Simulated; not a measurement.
# How long does PBE0 take for C18H18?

C18H18 has 36 atoms, and is taken here with a charge of +1 and with spin multiplicity 2. A run at the PBE0-D4/def2-TZVP level (666 basis functions) took 12 s, on one NVIDIA H100 GPU and 2 threads of an AMD EPYC 7R13 (Zen 3). Every run below took under a minute.

Neighbour distances: C–C 1.22 to 1.54 Å, C–H 1.08 to 1.11 Å. Single points, run with an electronic-structure code. Settings: def2-TZVP (666 functions); unrestricted; no search from other starts; density fitting. Hardware for each run: one NVIDIA H100 GPU and 2 threads of an AMD EPYC 7R13 (Zen 3).
- PBE-D4 (started from an earlier run): 7.5 s; energy −695.77788 hartree
- PBE0-D4: 12 s; energy −695.83728 hartree
- r²SCANh-D4 (started from an earlier run): 12 s; energy −696.22104 hartree

No ratio to PBE-D4 is drawn for PBE0-D4 or r²SCANh-D4, because of different settings or a start from an earlier run.

The PBE0-D4 run was launched with `dft run in.yaml --threads 2 --pin off --events-out ev --progress --plain --max-ram 32768MiB --backend cuda --devices 0, --max-vram 18GiB`.

Times are wall-clock times, each measured once on a shared host, where other jobs can slow it. Other jobs may have used the GPU too. The times of the program are those of a development build of December 2026. Results belong to these settings; their convergence is not shown here.
